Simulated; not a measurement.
# InAlSiNH3: results and run times by method

InAlSiNH3 has 7 atoms, and is taken here as neutral and with spin multiplicity 1. A run at the CCSD(T)/def2-SVP level (91 basis functions) needed 20 s, on 1 thread of an AMD EPYC (Zen 3).

Neighbour distances include: In–Si 2.76 Å, Si–N 1.86 Å, Al–N 1.86 Å, Si–H 1.52 to 1.53 Å. Single points, computed with an electronic-structure code. Settings: core potential. Hardware for each run: 1 thread of an AMD EPYC (Zen 3).
- MP2 (def2-TZVPP, 207 functions; 15 frozen orbitals): 29 s; energy −776.99061 hartree, correlation energy −0.66760 hartree
- CCSD(T) (def2-SVP, 91 functions; 15 frozen orbitals): 20 s; energy −776.51479 hartree, correlation energy −0.44876 hartree

No ratio is drawn from the two times, since the runs differ in settings.

The CCSD(T)/def2-SVP run was launched with `dft run input.yaml --threads 1 --pin off --max-ram 2610MiB --events-out events.jsonl --progress --plain --runs-dir runs`.

Times are wall-clock times, each measured once on a host shared with other jobs, which makes it rough. The program was a development build of December 2026, and later builds may differ in speed. Unless noted, its times include a search for a lower state from other starts. The results hold for the settings shown, and need not be converged.
